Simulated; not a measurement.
CH3CaMgS at 2 levels of theory: results, times and hardware

CH3CaMgS has 7 atoms, and is taken here with a charge of −1 and with spin multiplicity 1. A run at the r²SCAN-D4/def2-SVPD level (119 basis functions) finished in 53 s, on 2 threads of an Arm Neoverse V2. Every run below took under a minute.

Neighbour distances include: Mg–S 2.82 Å, C–S 1.65 Å, Mg–C 2.21 Å, Mg–H 1.69 to 1.70 Å. No bond of normal length joins CH3MgS and Ca, which come within 16.07 Å. Single points, computed with an electronic-structure code. Hardware for each run: 2 threads of an Arm Neoverse V2.

Method     Basis                      Energy (hartree)  Wall time  Notes
r²SCAN-D4  def2-SVPD (119 functions)  −1315.27667       53 s       no search from other starts
HF         STO-3G (39 functions)      −1299.15510       0.12 s

No ratio is drawn from the two times, since the runs differ in settings.

The r²SCAN-D4/def2-SVPD run was launched with:
    dft run input.yaml --threads 2 --pin off --max-ram 4350MiB --events-out events.jsonl --progress --plain --runs-dir runs

Each time is the wall time of a single run on a shared host, where other jobs can slow it. The times of the program are those of a development build of December 2026. Unless noted, its times include a search for a lower state from other starts. Results belong to these settings; their convergence is not shown here.
